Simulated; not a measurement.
# The cost of calculations on Sc2NF3

The system is a periodic cell of composition Sc2NF3. A run at the r²SCAN level (12 atoms, 6×4×4 k mesh) needed 66 s, on 1 thread of an Arm Neoverse V2.

Cell: 12 atoms, edges of 5.405, 5.424 and 6.259 Å, angles of 90°, 115.4° and 90°, 13.82 Å³ per atom. Single points with forces and stress, run with an electronic-structure code. Settings: no spin polarisation. Hardware for each run: 1 thread of an Arm Neoverse V2.
- PBE (plane waves to 420 eV with PAW; 4×4×4 mesh): 19 s; gap 3.03 eV, pressure 0.0 GPa, largest force 0.005 eV/Å
- r²SCAN (plane waves to 500 eV with PAW; 6×4×4 mesh): 66 s; gap 3.45 eV, pressure −2.9 GPa, largest force 0.114 eV/Å

No ratio is drawn from the two times, since the runs differ in settings.

The r²SCAN run was launched with `dft run input.yaml --threads 1 --pin off --max-ram 2560MiB --backend cpu --events-out ev --progress --plain --runs-dir out`.

Each time is the wall time of a single run on a host shared with other jobs, which makes it rough. The program was a development build of December 2026, and later builds may differ in speed. Gaps are read on the k mesh, which can miss the band edges. Results belong to these settings; their convergence is not shown here.
